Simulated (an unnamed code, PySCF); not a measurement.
How long does MP2 take for C4H7F?

C4H7F (SMILES C[CH+][CH]CF) has 12 atoms, and is taken here with a charge of +1 and with spin multiplicity 2. A run at the MP2/aug-pc-1 level (178 basis functions) finished in 66 s in PySCF, on 1 thread of an Arm Neoverse V1.

Neighbour distances: C–F 1.35 Å, C–C 1.38 to 1.46 Å, C–H 1.09 to 1.11 Å. Single points, computed with the unnamed code. Settings: unrestricted. Each one ran with 2 threads of an Intel Xeon at 2.7 GHz.

Method     Basis                     Energy (hartree)  Notes
r²SCAN-D4  def2-SVP (105 functions)  −255.78014        no search from other starts
HF         STO-3G (32 functions)     −251.43059

Another geometry was used too. Neighbour distances: C–F 1.37 Å, C–C 1.32 to 1.50 Å, C–H 1.08 to 1.10 Å. Single point, computed with PySCF 2.14.0. Settings: aug-pc-1 (178 functions); unrestricted. MP2 (5 frozen orbitals) took 66 s on 1 thread of an Arm Neoverse V1. Result: energy −255.30895 hartree, correlation energy −0.70417 hartree.

The MP2/aug-pc-1 run was launched with:
    OMP_NUM_THREADS=1 python input.py

Times are wall-clock times, each measured once on a shared host, where other jobs can slow it. The results hold for the settings shown, and need not be converged.
